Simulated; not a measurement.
# CH3GeIn: results and run times by method

CH3GeIn (SMILES [CH2]=[Ge-][InH+]) has 6 atoms, and is taken here as neutral and with spin multiplicity 3, which need not be its ground state. A run at the r²SCAN-D4/def2-SVP level (87 basis functions) finished in 7.5 s, on 1 thread of an Arm Neoverse V1. Every run below took under ten seconds.

Neighbour distances: In–Ge 2.72 Å, Ge–C 1.93 Å, In–H 2.08 Å, C–H 1.09 Å. Single points, run with an electronic-structure code. Settings: unrestricted. Each run used 1 thread of an Arm Neoverse V1.

| Method | Basis | Energy (hartree) | Wall time | Notes |
| --- | --- | --- | --- | --- |
| r²SCAN-D4 | def2-SVP (87 functions) | −2306.69109 | 7.5 s | no search from other starts; core potential |
| HF | STO-3G (53 functions) | −7773.59656 | 7.2 s |  |

No cost ratio is given, since the runs differ in settings.

The r²SCAN-D4/def2-SVP run was launched with `dft run input.yaml --threads 1 --pin off --max-ram 2610MiB --events-out events.jsonl --progress --plain --runs-dir runs`.

Times are wall-clock times, each measured once on a shared host, where other jobs can slow it. The program was a development build of December 2026, and later builds may differ in speed. Unless noted, its times include a search for a lower state from other starts. The results hold for the settings shown, and need not be converged.
